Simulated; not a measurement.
# The cost of calculations on CB6

CB6 has 7 atoms, and is taken here with a charge of +1 and with spin multiplicity 2. A run at the CCSD(T)/def2-TZVPP level (217 basis functions) took 4.1 min, on 4 threads of an AMD EPYC 9R45 (Zen 5), building on an earlier run. Every run below took under five minutes.

Neighbour distances: B–C 1.39 to 1.42 Å, B–B 1.51 to 1.96 Å. Single points, run with an electronic-structure code. Settings: unrestricted; no search from other starts. Hardware for each run: 4 threads of an AMD EPYC 9R45 (Zen 5).

| Method | Basis | Energy (hartree) | Correlation energy (hartree) | Wall time | Notes |
| --- | --- | --- | --- | --- | --- |
| PBE-D4 | def2-TZVP (217 functions) | −186.37387 | – | 1.4 s | started from an earlier run |
| r²SCAN-D4 | def2-TZVP (217 functions) | −186.52962 | – | 2.2 s | started from an earlier run |
| PBE0-D4 | def2-TZVP (217 functions) | −186.38709 | – | 2.6 s |  |
| CCSD(T) | def2-TZVPP (217 functions) | −186.12802 | −0.71225 | 4.1 min | 7 frozen orbitals; started from an earlier run |

No ratio to PBE-D4/def2-TZVP is drawn for r²SCAN-D4/def2-TZVP, PBE0-D4/def2-TZVP or CCSD(T)/def2-TZVPP, because of different settings or a start from an earlier run. ⟨S²⟩ of the unrestricted determinant reaches 1.30, against 0.75 for a pure spin state. The T1 diagnostic reaches 0.051, so coupled cluster is less dependable here than usual.

The CCSD(T)/def2-TZVPP run was launched with `dft run in.yaml --threads 4 --pin off --events-out ev --progress --plain --max-ram 4787MiB`.

Times are wall-clock times, each measured once on a host shared with other jobs, which makes it rough. The program was a development build of December 2026, and later builds may differ in speed. Results belong to these settings; their convergence is not shown here.
